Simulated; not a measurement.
# Zr4FeNi: results and run times by method

The system is a crystal of composition Zr4FeNi. A run at the r²SCAN level (6 atoms, 8×8×8 k mesh) needed 39 s, on 1 thread of an Intel Xeon 6975P-C (Granite Rapids).

Cell: 6 atoms, space group I422, edges of 5.277 Å, angles of 105.7°, 105.7° and 117.2°, 18.59 Å³ per atom. Single points with forces and stress, computed with an electronic-structure code. Settings: an 8×8×8 k mesh; no spin polarisation. Hardware for each run: 1 thread of an Intel Xeon 6975P-C (Granite Rapids).
- PBE (plane waves to 420 eV with PAW): 13 s; no gap, pressure −0.3 GPa, largest force 0.088 eV/Å
- r²SCAN (plane waves to 500 eV with PAW): 39 s; no gap, pressure −1.3 GPa, largest force 0.244 eV/Å

No cost ratio is given, since the runs differ in settings.

The r²SCAN run was launched with `dft run input.yaml --threads 1 --pin off --max-ram 2560MiB --backend cpu --events-out ev --progress --plain --runs-dir out`.

Each time is the wall time of a single run on a host shared with other jobs, which makes it rough. The program was a development build of December 2026, and later builds may differ in speed. The results hold for the settings shown, and need not be converged.
